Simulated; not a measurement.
Al31As33 at 2 levels of theory: results, times and hardware

The system is a supercell of composition Al31As33 with a charge of −1 per cell. A run at the HSE06 level (64 atoms, 1×1×1 shifted k mesh) finished in 70 s, on one NVIDIA GB300 GPU and 8 threads of an Arm Neoverse V2.

Cell: 64 atoms, edges of 11.348 Å, angles of 90°, 22.83 Å³ per atom. Single point with forces, populations and analysis of states, run with an electronic-structure code. Settings: plane waves to 420 eV with PAW; a 1×1×1 shifted k mesh; spin-polarised; symmetry off. HSE06 took 70 s on one NVIDIA GB300 GPU and 8 threads of an Arm Neoverse V2. Result: largest force 0.464 eV/Å.

At one k point in this cell, the results of HSE06 may be off.

Starting cell: 64 atoms, edges of 11.348 Å, angles of 90°, 22.83 Å³ per atom. Its atoms' positions may differ from those above. Relaxation of the atoms, computed with an electronic-structure code. Further output: populations. Settings: plane waves to 420 eV with PAW; a 1×1×1 shifted k mesh; spin-polarised; symmetry off. PBEsol took 15 s on one NVIDIA GB300 GPU and 8 threads of an Arm Neoverse V2. Result: gap 0.17 eV, net moment 1.00 μB.

The HSE06 run was launched with:
    dft run in.yaml --threads 8 --pin off --max-ram 118750MiB --runs-dir r --events-out ev --progress --plain --backend cuda --devices 0,

Each time is the wall time of a single run on a shared host, where other jobs can slow it. Other jobs may have used the GPU too. The times of the program are those of a development build of December 2026. With spin, its times can include a search for a lower state. Gaps lie between the cell's highest filled and lowest empty level on the k mesh. Results belong to these settings; their convergence is not shown here.
